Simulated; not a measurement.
# SrBr2: results and run times by method

The system is a crystal of composition SrBr2. A run at the HSE06 level (3 atoms, 6×6×6 k mesh) finished in 2.3 min, on 2 threads of an Arm Neoverse V1. Every run below took under five minutes.

Cell: 3 atoms, space group I4/mmm, edges of 7.676 Å, angles of 150.7°, 150.7° and 41.9°, 35.97 Å³ per atom. Single points with forces, stress, populations and fields on a grid, run with an electronic-structure code. Settings: no spin polarisation. Each run used 2 threads of an Arm Neoverse V1.

| Method | Basis | k mesh | Gap (eV) | Pressure (GPa) | Largest force (eV/Å) | Wall time | Notes |
| --- | --- | --- | --- | --- | --- | --- | --- |
| PBE | PAW, 420 eV | 12×12×12 | 3.20 | 0.0 | 0.001 | 58 s | also bands on a path, DOS and Bader charges |
| r²SCAN | PAW, 500 eV | 12×12×12 | 3.69 | −0.6 | 0.029 | 29 s |  |
| HSE06 | PAW, 420 eV | 6×6×6 | 4.37 | −0.5 | 0.092 | 2.3 min |  |

No ratio to PBE is drawn for r²SCAN or HSE06, since the runs differ in settings.

Starting cell: 3 atoms, space group I4/mmm, edges of 6.810 Å, angles of 147.4°, 147.4° and 46.7°, 30.39 Å³ per atom. Relaxation of cell and atoms, run with an electronic-structure code. Further output: fields on a grid. Settings: plane waves to 500 eV with PAW; an 8×8×8 k mesh; no spin polarisation. r²SCAN+rVV10 took 78 s on 2 threads of an Arm Neoverse V2. Result: relaxed volume 30.22 Å³/atom, gap 3.28 eV.

The HSE06 run was launched with `dft run input.yaml --threads 2 --pin off --max-ram 2662MiB --backend cpu --events-out ev --progress --plain --runs-dir out`.

Each time is the wall time of a single run on a shared host, where other jobs can slow it. The times of the program are those of a development build of December 2026. Gaps are read on the k mesh, which can miss the band edges. Results belong to these settings; their convergence is not shown here.
